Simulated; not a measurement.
# Timings for Zn2O: PBE, RPA@PBE and more

Zn2O has 3 atoms, and is taken here with a charge of +1 and with spin multiplicity 2. A run at the RPA@PBE/def2-TZVP level (127 basis functions) needed 4.3 s, on 4 threads of an Arm Neoverse N1, building on an earlier run.

Neighbour distances: Zn–O 1.80 Å. Single points, run with an electronic-structure code. Settings: unrestricted; no search from other starts. Each run used 4 threads of an Arm Neoverse N1.

| Method | Basis | Energy (hartree) | Correlation energy (hartree) | Wall time | Notes |
| --- | --- | --- | --- | --- | --- |
| PBE-D4 | def2-TZVP (127 functions) | −3633.13238 | – | 2.8 s | started from an earlier run |
| r²SCAN-D4 | def2-TZVP (127 functions) | −3633.66704 | – | 6.5 s | started from an earlier run |
| HF | STO-3G (41 functions) | −3588.62372 | – | 3.2 s |  |
| BHLYP-D4 | def2-TZVP (127 functions) | −3633.61699 | – | 4.4 s | started from an earlier run |
| HSE06-D4 | def2-TZVP (127 functions) | −3633.15171 | – | 4.2 s | started from an earlier run |
| ωB97X-V | def2-TZVP (127 functions) | −3633.35123 | – | 13 s | started from an earlier run |
| B2PLYP | def2-TZVP (127 functions) | −3633.08409 | – | 5.5 s | 19 frozen orbitals; started from an earlier run |
| MP2 | def2-TZVP (127 functions) | −3631.24483 | −1.02839 | 3.3 s | 19 frozen orbitals; started from an earlier run |
| RPA@PBE | def2-TZVP (127 functions) | −3631.48305 | −1.35915 | 4.3 s | 19 frozen orbitals; started from an earlier run |

No ratio to PBE-D4/def2-TZVP is drawn for the higher levels, because of a start from an earlier run. ⟨S²⟩ of the unrestricted determinant reaches 3.13, against 0.75 for a pure spin state.

The RPA@PBE/def2-TZVP run was launched with `dft run in.yaml --threads 4 --pin off --events-out ev --progress --plain --max-ram 3916MiB`.

Each time is the wall time of a single run on a host shared with other jobs, which makes it rough. The program was a development build of December 2026, and later builds may differ in speed. Results belong to these settings; their convergence is not shown here.
